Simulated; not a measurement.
# LiH2 at 9 levels of theory: results, times and hardware

LiH2 has 3 atoms, and is taken here with a charge of +1 and with spin multiplicity 1. A run at the B2PLYP/def2-QZVPP level (95 basis functions) needed 2.6 s, on 1 thread of an Arm Neoverse V2. Every run below took under a minute.

No bond of normal length joins Li, H and H, which come within 2.27 Å. Single points, computed with an electronic-structure code. Settings: def2-QZVPP (95 functions); unrestricted. Each one ran with 1 thread of an Arm Neoverse V2.

| Method | Energy (hartree) | Wall time | Notes |
| --- | --- | --- | --- |
| BLYP | −8.28753 | 4.7 s |  |
| PBE | −8.26868 | 4.5 s |  |
| B97M-V | −8.32162 | 12 s |  |
| r²SCAN | −8.29207 | 6.0 s |  |
| HF | −8.24570 | 0.33 s |  |
| B3LYP | −8.30304 | 3.4 s |  |
| PBE0 | −8.27642 | 2.6 s |  |
| ωB97M-V | −8.27473 | 7.5 s |  |
| B2PLYP | −8.27740 | 2.6 s | 1 frozen orbital |

No ratio to PBE is drawn for the higher levels, because of searches for a lower state. ⟨S²⟩ of the unrestricted determinant reaches 1.00, against 0.00 for a pure spin state.

The B2PLYP run was launched with `dft run in.yaml --threads 1 --pin off --events-out ev --progress --plain --max-ram 2393MiB`.

Times are wall-clock times, each measured once on a host shared with other jobs, which makes it rough. The times of the program are those of a development build of December 2026. Unless noted, its times include a search for a lower state from other starts. The results hold for the settings shown, and need not be converged.
